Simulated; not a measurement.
Li2H at 11 levels of theory: results, times and hardware

Li2H has 3 atoms, and is taken here as neutral and with spin multiplicity 4, which need not be its ground state. A run at the CCSD(T)/def2-TZVPP level (52 basis functions) took 0.25 s, on 4 threads of an Intel Xeon 6975P-C (Granite Rapids), building on an earlier run.

No bond of normal length joins Li, Li and H, which come within 3.39 Å. Single points, computed with an electronic-structure code. Settings: unrestricted; started from an earlier run. Hardware for each run: 4 threads of an Intel Xeon 6975P-C (Granite Rapids).

Method        Basis                      Energy (hartree)  Correlation energy (hartree)  Wall time  Notes
LDA           def2-TZVP (34 functions)   −15.16870         –                             0.10 s     no search from other starts
PBE-D4        def2-TZVP (34 functions)   −15.43581         –                             0.15 s     no search from other starts
B97M-V        def2-TZVP (34 functions)   −15.51534         –                             0.45 s     no search from other starts
r²SCAN-D4     def2-TZVP (34 functions)   −15.46292         –                             0.35 s     no search from other starts
CAM-B3LYP-D4  def2-TZVP (34 functions)   −15.44739         –                             0.20 s     no search from other starts
PBE0-D4       def2-TZVP (34 functions)   −15.44466         –                             0.20 s
ωB97X-V       def2-TZVP (34 functions)   −15.45215         –                             0.45 s     no search from other starts
PBE-QIDH      def2-TZVP (34 functions)   −15.43869         –                             0.20 s     no frozen orbitals; no search from other starts
MP2           def2-TZVP (34 functions)   −15.42048         −0.06326                      0.10 s     no frozen orbitals; no search from other starts
RPA@PBE       def2-TZVP (34 functions)   −15.53347         −0.18275                      0.25 s     no frozen orbitals; no search from other starts
CCSD(T)       def2-TZVPP (52 functions)  −15.43281         −0.07508                      0.25 s     no frozen orbitals; no search from other starts

No ratio to PBE-D4/def2-TZVP is drawn for the higher levels, because of different settings or a start from an earlier run.

The CCSD(T)/def2-TZVPP run was launched with:
    dft run in.yaml --threads 4 --pin off --events-out ev --progress --plain --max-ram 3916MiB

Each time is the wall time of a single run on a shared host, where other jobs can slow it. The times of the program are those of a development build of December 2026. Unless noted, its times include a search for a lower state from other starts. Results belong to these settings; their convergence is not shown here.
